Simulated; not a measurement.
# Li3N at 10 levels of theory: results, times and hardware

Li3N has 4 atoms, and is taken here with a charge of +1 and with spin multiplicity 4, which need not be its ground state. A run at the CCSD(T)/def2-TZVPP level (88 basis functions) needed 2.5 s, on 4 threads of an Arm Neoverse V2, building on an earlier run.

Neighbour distances: Li–N 1.94 to 2.16 Å, Li–Li 2.55 Å. Single points, run with an electronic-structure code. Settings: unrestricted; no search from other starts; started from an earlier run. Hardware for each run: 4 threads of an Arm Neoverse V2.

| Method | Basis | Energy (hartree) | Correlation energy (hartree) | Wall time | Notes |
| --- | --- | --- | --- | --- | --- |
| BLYP-D4 | def2-TZVP (73 functions) | −77.02663 | – | 0.60 s |  |
| PBE-D4 | def2-TZVP (73 functions) | −76.90234 | – | 0.50 s |  |
| r²SCAN-D4 | def2-TZVP (73 functions) | −76.99753 | – | 1.9 s |  |
| B3LYP-D4 | def2-TZVP (73 functions) | −77.06411 | – | 0.65 s |  |
| LC-ωPBE | def2-TZVP (73 functions) | −76.95774 | – | 1.0 s |  |
| ωB97X-V | def2-TZVP (73 functions) | −77.00205 | – | 3.8 s |  |
| PBE-QIDH | def2-TZVP (73 functions) | −76.92107 | – | 0.65 s | 1 frozen orbital |
| MP2 | def2-TZVP (73 functions) | −76.85167 | −0.23293 | 0.20 s | 1 frozen orbital |
| RPA@PBE | def2-TZVP (73 functions) | −77.07584 | −0.47472 | 0.70 s | 1 frozen orbital |
| CCSD(T) | def2-TZVPP (88 functions) | −76.89029 | −0.27064 | 2.5 s | 1 frozen orbital |

No ratio to PBE-D4/def2-TZVP is drawn for the higher levels, because of different settings or a start from an earlier run.

The CCSD(T)/def2-TZVPP run was launched with `dft run in.yaml --threads 4 --pin off --events-out ev --progress --plain --max-ram 3916MiB`.

Each time is the wall time of a single run on a host shared with other jobs, which makes it rough. The program was a development build of December 2026, and later builds may differ in speed. The results hold for the settings shown, and need not be converged.
